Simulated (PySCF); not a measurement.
The cost of calculations on CH4N

CH4N has 6 atoms, and is taken here with a charge of −1 and with spin multiplicity 3, which need not be its ground state. A run at the CCSD(T)/ma-def2-TZVP level (94 basis functions) needed 88 s in PySCF, on 1 thread of an Arm Neoverse V2. Every run below took under five minutes.

Neighbour distances: C–N 1.38 Å, N–H 1.01 Å, C–H 1.09 Å. Single points, computed with PySCF 2.14.0 (with in-house routines). Settings: ma-def2-TZVP (94 functions); unrestricted.

Method       Energy (hartree)  Correlation energy (hartree)  Wall time  Hardware                   Notes
HF           −94.58533         –                             0.46 s     1 thread, Arm Neoverse V2  density fitting
PBE0-D3(BJ)  −95.09932         –                             1.9 s      1 thread, Arm Neoverse V1  density fitting
MP2          −94.95269         −0.36731                      2.0 s      1 thread, Arm Neoverse V2  2 frozen orbitals
CCSD(T)      −94.99309         −0.40770                      88 s       1 thread, Arm Neoverse V2  2 frozen orbitals

No ratio to HF is drawn for PBE0-D3(BJ), MP2 or CCSD(T), since the runs differ in hardware or settings. The highest filled level lies above zero in at least one run, where the extra charge is then held only by the finite basis. MP2 gives 90 % of the correlation energy of CCSD(T).

Each time is the wall time of a single run on a shared host, where other jobs can slow it. The results hold for the settings shown, and need not be converged.
